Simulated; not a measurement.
How long does RPA@PBE take for Ge3O4?

Ge3O4 has 7 atoms, and is taken here with a charge of +1 and with spin multiplicity 2. A run at the RPA@PBE/def2-TZVP level (268 basis functions) needed 18 s, on 4 threads of an Arm Neoverse V1, building on an earlier run.

Neighbour distances: Ge–Ge 2.65 Å, Ge–O 1.61 to 1.91 Å. Single points, computed with an electronic-structure code. Settings: def2-TZVP (268 functions); unrestricted; no search from other starts; started from an earlier run. Each run used 4 threads of an Arm Neoverse V1.

Method     Energy (hartree)  Correlation energy (hartree)  Wall time  Notes
BLYP-D4    −6532.00743       –                             8.0 s
PBE-D4     −6530.59345       –                             8.5 s      also forces
r²SCAN-D4  −6531.64005       –                             17 s
PBE0-D4    −6530.69912       –                             25 s
PBE-QIDH   −6529.65671       –                             30 s       31 frozen orbitals
MP2        −6527.06231       −1.62474                      25 s       31 frozen orbitals
RPA@PBE    −6527.67819       −2.41561                      18 s       31 frozen orbitals

No ratio to PBE-D4 is drawn for the higher levels, since the runs differ in settings.

The RPA@PBE run was launched with:
    dft run in.yaml --threads 4 --pin off --events-out ev --progress --plain --max-ram 4787MiB

Times are wall-clock times, each measured once on a host shared with other jobs, which makes it rough. The times of the program are those of a development build of December 2026. The results hold for the settings shown, and need not be converged.
